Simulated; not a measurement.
# The cost of calculations on Si3PH5

Si3PH5 (SMILES [SiH3]P1[SiH]=[SiH]1) has 9 atoms, and is taken here as neutral and with spin multiplicity 1. A run at the r²SCAN-D4/def2-SVP level (97 basis functions) needed 2.2 s, on 2 threads of an Arm Neoverse V1.

Neighbour distances: Si–P 2.20 to 2.22 Å, Si–Si 2.63 Å, Si–H 1.46 to 1.51 Å. Single points, run with an electronic-structure code. Each one ran with 2 threads of an Arm Neoverse V1.
- r²SCAN-D4 (def2-SVP, 97 functions; no search from other starts): 2.2 s; energy −1212.21919 hartree
- HF (STO-3G, 41 functions): 0.18 s; energy −1196.47340 hartree

No cost ratio is given, since the runs differ in settings.

The r²SCAN-D4/def2-SVP run was launched with `dft run input.yaml --threads 2 --pin off --max-ram 4350MiB --events-out events.jsonl --progress --plain --runs-dir runs`.

Times are wall-clock times, each measured once on a host shared with other jobs, which makes it rough. The program was a development build of December 2026, and later builds may differ in speed. Unless noted, its times include a search for a lower state from other starts. Results belong to these settings; their convergence is not shown here.
